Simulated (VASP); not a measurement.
# How long does r²SCAN take for TiMoC2?

The system is a crystal of composition TiMoC2. A run at the r²SCAN level (4 atoms, 18×18×10 k mesh) finished in 16 min in VASP, with 1 MPI rank on an AMD EPYC (Zen 5).

Cell: 4 atoms, space group P6mm, edges of 3.175, 3.175 and 5.284 Å, angles of 90°, 90° and 120°, 11.53 Å³ per atom. Single points with forces and stress, computed with VASP 6.6.1. Settings: an 18×18×10 k mesh; no spin polarisation. Each run used 1 MPI rank on an AMD EPYC (Zen 5).

| Method | Basis | Gap (eV) | Pressure (GPa) | Largest force (eV/Å) | Wall time | Notes |
| --- | --- | --- | --- | --- | --- | --- |
| PBE | PAW (C, Mo_sv, Ti_sv), 600 eV | none | 0.3 | 0.061 | 4.1 min | also fields on a grid |
| r²SCAN | PAW (C, Mo_sv, Ti_sv), 660 eV | none | −0.4 | 0.117 | 16 min |  |

No cost ratio is given, since the runs differ in settings. The time of r²SCAN includes a first step with PBE, which took 4.0 min.

Each step of the r²SCAN run was launched with `mpirun -np 1 vasp_std > vasp.out`.

Times are wall-clock times, each measured once on a host shared with other jobs, which makes it rough. The results hold for the settings shown, and need not be converged.
